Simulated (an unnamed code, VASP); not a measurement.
CaSe: PBE and r²SCAN

The system is a crystal of composition CaSe. A relaxation of cell and atoms at the r²SCAN+rVV10 level (4 atoms, 8×8×8 k mesh) finished in 4.3 min in the unnamed code, on 2 threads of an AMD EPYC 7R13 (Zen 3).

Starting cell: 4 atoms, space group I4/mmm, edges of 10.004 Å, angles of 156.6°, 156.6° and 33.4°, 39.59 Å³ per atom. Relaxation of cell and atoms, run with the unnamed code. Further output: fields on a grid. Settings: plane waves to 500 eV with PAW; an 8×8×8 k mesh; no spin polarisation. r²SCAN+rVV10 took 4.3 min on 2 threads of an AMD EPYC 7R13 (Zen 3). Result: relaxed volume 32.19 Å³/atom, gap 2.75 eV.

Another cell: 2 atoms, space group I4/mmm, edges of 4.377, 4.377 and 4.205 Å, angles of 58.6°, 58.6° and 90°, 27.27 Å³ per atom. Single point with forces and stress, run with VASP 6.6.1. Settings: plane waves to 520 eV with PAW (Ca_sv, Se); an 8×8×12 k mesh; no spin polarisation; symmetry off; PBE. Result: gap 2.10 eV, pressure −0.4 GPa.

The r²SCAN+rVV10 run was launched with:
    dft run input.yaml --threads 2 --pin off --max-ram 20275MiB --backend cpu --events-out ev --progress --plain --runs-dir out

Each time is the wall time of a single run on a shared host, where other jobs can slow it. The times of the unnamed code are those of a development build of December 2026. Gaps are read on the k mesh, which can miss the band edges. The results hold for the settings shown, and need not be converged.
